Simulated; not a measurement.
The cost of calculations on C2H7GaO2S

C2H7GaO2S (SMILES C[O][Ga]([SH])[O]C) has 13 atoms, and is taken here as neutral and with spin multiplicity 1. A run at the CCSD(T)/def2-TZVPP level (312 basis functions) took 6.0 s, on one NVIDIA H100 GPU and 2 threads of an AMD EPYC 7R13 (Zen 3). Every run below took under ten seconds.

Neighbour distances include: Ga–S 2.18 Å, Ga–O 1.77 Å, C–O 1.41 Å, S–H 1.34 Å. Single points, computed with an electronic-structure code. Each one ran with one NVIDIA H100 GPU and 2 threads of an AMD EPYC 7R13 (Zen 3).

Method     Basis                       Energy (hartree)  Correlation energy (hartree)  HOMO–LUMO gap (eV)  Dipole (D)  Wall time  Notes
PBE-D4     def2-TZVPP (312 functions)  −2553.37436       –                             4.64                0.43        3.4 s      also forces
r²SCAN-D4  def2-TZVPP (312 functions)  −2553.94284       –                             5.26                0.44        2.8 s      also forces
PBE0-D4    def2-TZVPP (312 functions)  −2553.45600       –                             7.04                –           2.7 s
ωB97M-V    def2-TZVPP (312 functions)  −2553.88182       –                             11.12               0.46        3.4 s      also forces
ωB97X-V    def2-TZVPP (312 functions)  −2553.78927       –                             11.51               –           2.9 s
B2PLYP     def2-TZVPP (312 functions)  −2553.43861       –                             –                   –           2.7 s      18 frozen orbitals
MP2        def2-QZVPP (597 functions)  −2552.11265       −1.54768                      –                   –           5.5 s      18 frozen orbitals
CCSD(T)    def2-TZVPP (312 functions)  −2551.81468       −1.31246                      –                   –           6.0 s      18 frozen orbitals

No ratio to PBE-D4/def2-TZVPP is drawn for the higher levels, because of different settings or a GPU on a shared host.

The CCSD(T)/def2-TZVPP run was launched with:
    dft run in.yaml --threads 2 --pin off --events-out ev --progress --plain --max-ram 31744MiB --backend cuda --devices 0, --max-vram 18GiB

Each time is the wall time of a single run on a shared host, where other jobs can slow it. Other jobs may have used the GPU too. The program was a development build of December 2026, and later builds may differ in speed. Unless noted, its times include a search for a lower state from other starts. The results hold for the settings shown, and need not be converged.
